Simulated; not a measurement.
# The cost of calculations on C4H7NO

C4H7NO (SMILES C#CCNCO) has 13 atoms, and is taken here as neutral and with spin multiplicity 1. A run at the CCSD(T)/def2-TZVPP level (284 basis functions) took 4.4 min, on 4 threads of an Arm Neoverse V2. Every run below took under five minutes.

Neighbour distances include: C–O 1.40 Å, C–N 1.44 to 1.45 Å, C–C 1.20 to 1.46 Å, O–H 0.96 Å. Single points, computed with an electronic-structure code. Hardware for each run: 4 threads of an Arm Neoverse V2.

| Method | Basis | Energy (hartree) | Correlation energy (hartree) | HOMO–LUMO gap (eV) | Dipole (D) | Wall time | Notes |
| --- | --- | --- | --- | --- | --- | --- | --- |
| PBE-D4 | def2-TZVPP (284 functions) | −286.29541 | – | 5.40 | 1.31 | 2.4 s | also forces |
| r²SCAN-D4 | def2-TZVPP (284 functions) | −286.47744 | – | 6.05 | 1.33 | 4.3 s | also forces |
| PBE0-D4 | def2-TZVPP (284 functions) | −286.31254 | – | 7.82 | – | 2.7 s |  |
| ωB97M-V | def2-TZVPP (284 functions) | −286.52826 | – | 11.90 | 1.40 | 10 s | also forces |
| ωB97X-V | def2-TZVPP (284 functions) | −286.55263 | – | 12.33 | – | 7.0 s |  |
| B2PLYP | def2-TZVPP (284 functions) | −286.40992 | – | – | – | 5.5 s | 6 frozen orbitals |
| MP2 | def2-QZVPP (552 functions) | −286.07239 | −1.16834 | – | – | 31 s | 6 frozen orbitals |
| CCSD(T) | def2-TZVPP (284 functions) | −286.06597 | −1.17486 | – | – | 4.4 min | 6 frozen orbitals |

On like hardware and at like settings, r²SCAN-D4/def2-TZVPP took about 1.8 times as long as PBE-D4/def2-TZVPP, and ωB97M-V/def2-TZVPP about 4.2 times. No ratio to PBE-D4/def2-TZVPP is drawn for the other higher levels, since the runs differ in settings.

The CCSD(T)/def2-TZVPP run was launched with `dft run in.yaml --threads 4 --pin off --events-out ev --progress --plain --max-ram 10444MiB`.

Times are wall-clock times, each measured once on a host shared with other jobs, which makes it rough. The program was a development build of December 2026, and later builds may differ in speed. Unless noted, its times include a search for a lower state from other starts. The results hold for the settings shown, and need not be converged.
